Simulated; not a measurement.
The cost of calculations on C2H2FS

C2H2FS (SMILES C#C[SH+]F) has 6 atoms, and is taken here with a charge of +1 and with spin multiplicity 1. A run at the r²SCAN-D4/def2-SVP level (70 basis functions) needed 2.7 s, on 1 thread of an AMD EPYC (Zen 3). Every run below took under ten seconds.

Neighbour distances include: S–F 1.60 Å, C–S 1.71 Å, C–C 1.20 Å, S–H 1.39 Å. Single points, run with an electronic-structure code. Hardware for each run: 1 thread of an AMD EPYC (Zen 3).

Method     Basis                    Energy (hartree)  Wall time  Notes
r²SCAN-D4  def2-SVP (70 functions)  −574.61272        2.7 s      no search from other starts
HF         STO-3G (26 functions)    −566.78998        0.37 s

No ratio is drawn from the two times, since the runs differ in settings.

The r²SCAN-D4/def2-SVP run was launched with:
    dft run input.yaml --threads 1 --pin off --max-ram 2610MiB --events-out events.jsonl --progress --plain --runs-dir runs

Times are wall-clock times, each measured once on a shared host, where other jobs can slow it. The program was a development build of December 2026, and later builds may differ in speed. Unless noted, its times include a search for a lower state from other starts. The results hold for the settings shown, and need not be converged.
